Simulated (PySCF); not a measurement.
# C7H10O at 2 levels of theory: results, times and hardware

C7H10O (SMILES COCC1=CC=CC1) has 18 atoms, and is taken here as neutral and with spin multiplicity 1. An NMR calculation at the PBE0/pcSseg-1 level (186 basis functions) needed 40 s in PySCF, on 1 thread of an AMD EPYC 7R43 (Zen 3). Every run below took under a minute.

Neighbour distances: C–O 1.40 to 1.42 Å, C–C 1.34 to 1.50 Å, C–H 1.07 to 1.10 Å. NMR calculations, computed with PySCF 2.14.0 (with in-house routines). Settings: density fitting. Each one ran with 1 thread of an AMD EPYC 7R43 (Zen 3).
- OPBE (def2-SVP, 162 functions): 45 s; mean C shielding 96.3 ppm, mean H shielding 27.44 ppm, HOMO–LUMO gap 3.81 eV
- PBE0 (pcSseg-1, 186 functions; also field gradients): 40 s; mean C shielding 79.0 ppm, mean H shielding 27.23 ppm, HOMO–LUMO gap 5.71 eV

No ratio is drawn from the two times, since the runs differ in settings.

Each time is the wall time of a single run on a host shared with other jobs, which makes it rough. Results belong to these settings; their convergence is not shown here.
